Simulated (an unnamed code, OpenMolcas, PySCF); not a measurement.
# KNa: results and run times by method

KNa has 2 atoms, and is taken here as neutral and with spin multiplicity 1. A geometry optimisation at the CCSD(T)/def2-TZVPD level (71 basis functions) took 73 s in the unnamed code, on 1 thread of an Arm Neoverse N1.

Neighbour distances: K–Na 3.06 Å. Single points, run with the unnamed code. Settings: pcseg-1 (34 functions). Hardware for each run: 1 thread of an Intel Xeon at 2.5 GHz (Skylake/Cascade Lake).

| Method | Energy (hartree) | Correlation energy (hartree) | Wall time | Notes |
| --- | --- | --- | --- | --- |
| SVWN5 | −759.58001 | – | 1.3 s |  |
| B97M-V | −761.92229 | – | 8.1 s |  |
| HF | −760.88996 | – | 0.51 s |  |
| LC-ωPBE | −761.91273 | – | 2.6 s |  |
| revPBE0 | −761.99757 | – | 1.7 s |  |
| ωB97M-V | −762.07675 | – | 8.4 s |  |
| B2PLYP | −761.84102 | – | 2.9 s | 6 frozen orbitals |
| MP2 | −761.02588 | −0.13592 | 0.92 s | 6 frozen orbitals |
| RPA@PBE | −761.11691 | −0.23175 | 2.6 s | 6 frozen orbitals |
| CCSD(T) | −761.04846 | −0.15850 | 1.2 s | 6 frozen orbitals |

On like hardware and at like settings, B97M-V took about 6.2 times as long as SVWN5, ωB97M-V about 6.5 times and RPA@PBE about 2.0 times. No ratio to SVWN5 is drawn for B2PLYP, MP2 or CCSD(T), because of different settings or a very short run. MP2 gives 86 % of the correlation energy of CCSD(T).

Neighbour distances at the start: K–Na 3.69 Å. Geometry optimisations, computed with the unnamed code. Settings: def2-TZVPD (71 functions).

| Method | Energy (hartree) | Correlation energy (hartree) | Dipole (D) | Wall time | Hardware |
| --- | --- | --- | --- | --- | --- |
| LDA | −759.62820 | – | 2.32 | 11 s | 1 thread, Arm Neoverse N1 |
| ωB97X-V | −762.08235 | – | 3.62 | 38 s | 1 thread, AMD EPYC 7R43 (Zen 3) |
| MP2 | −761.34447 | −0.34210 | – | 5.9 s | 1 thread, Intel Xeon Platinum 8488C (Sapphire Rapids) |
| CCSD(T) | −761.37239 | −0.36984 | – | 73 s | 1 thread, Arm Neoverse N1 |

No ratio to LDA is drawn for ωB97X-V, MP2 or CCSD(T), because of different hardware or possibly different numbers of steps.

Another geometry was used too. Neighbour distances: K–Na 3.05 Å. Single points, computed with PySCF 2.14.0.

| Method | Basis | Energy (hartree) | Correlation energy (hartree) | HOMO–LUMO gap (eV) | Dipole (D) | Hardware | Notes |
| --- | --- | --- | --- | --- | --- | --- | --- |
| PBE | def2-TZVPPD (71 functions) | −761.87207 | – | 1.30 | 2.44 | 1 thread, Arm Neoverse V1 |  |
| r²SCAN | def2-TZVPPD (71 functions) | −762.12771 | – | 1.46 | 2.89 | 1 thread, Arm Neoverse V1 |  |
| PBE0 | def2-TZVPPD (71 functions) | −761.93176 | – | 2.17 | 2.75 | 1 thread, Arm Neoverse V1 |  |
| B2PLYP | def2-TZVPPD (71 functions) | −761.98591 | – | – | – | 1 thread, Arm Neoverse V1 | 6 frozen orbitals |
| MP2 | pcseg-2 (52 functions) | −761.17922 | −0.19130 | – | – | 1 thread, Intel Xeon at 2.5 GHz (Skylake/Cascade Lake) | 6 frozen orbitals; also forces |
| CCSD(T) | def2-TZVPPD (71 functions) | −761.36796 | −0.37283 | – | – | 1 thread, Arm Neoverse V1 | 6 frozen orbitals |

The geometry is the same as just above. Single points, run with OpenMolcas 26.06. Each one ran with 1 thread of an Arm Neoverse V1.

| Method | Basis | Energy (hartree) | Correlation energy (hartree) | HOMO–LUMO gap (eV) | Dipole (D) | Notes |
| --- | --- | --- | --- | --- | --- | --- |
| PBE | def2-TZVP (65 functions) | −761.87193 | – | 1.30 | 2.44 | also forces |
| B3LYP | 6-31G* (54 functions) | −762.19064 | – | 1.94 | 2.49 | Cartesian functions; also forces |
| MP2 | pcseg-2 (52 functions) | −761.17922 | −0.19130 | – | – | 6 frozen orbitals |
| CCSD | pcseg-2 (52 functions) | −761.20272 | −0.21480 | – | – | 6 frozen orbitals |

No ratio to PBE/def2-TZVP is drawn for B3LYP/6-31G*, MP2/pcseg-2 or CCSD/pcseg-2, since the runs differ in settings. MP2/pcseg-2 gives 89 % of the correlation energy of CCSD/pcseg-2.

The CCSD(T)/def2-TZVPD run was launched with `dft run input.yaml --threads 1 --pin off --max-ram 2560MiB --backend cpu --events-out ev --progress --plain --runs-dir out`.

Times are wall-clock times, each measured once on a host shared with other jobs, which makes it rough. The times of the unnamed code are those of a development build of December 2026. Unless noted, its times include a search for a lower state from other starts. The results hold for the settings shown, and need not be converged.
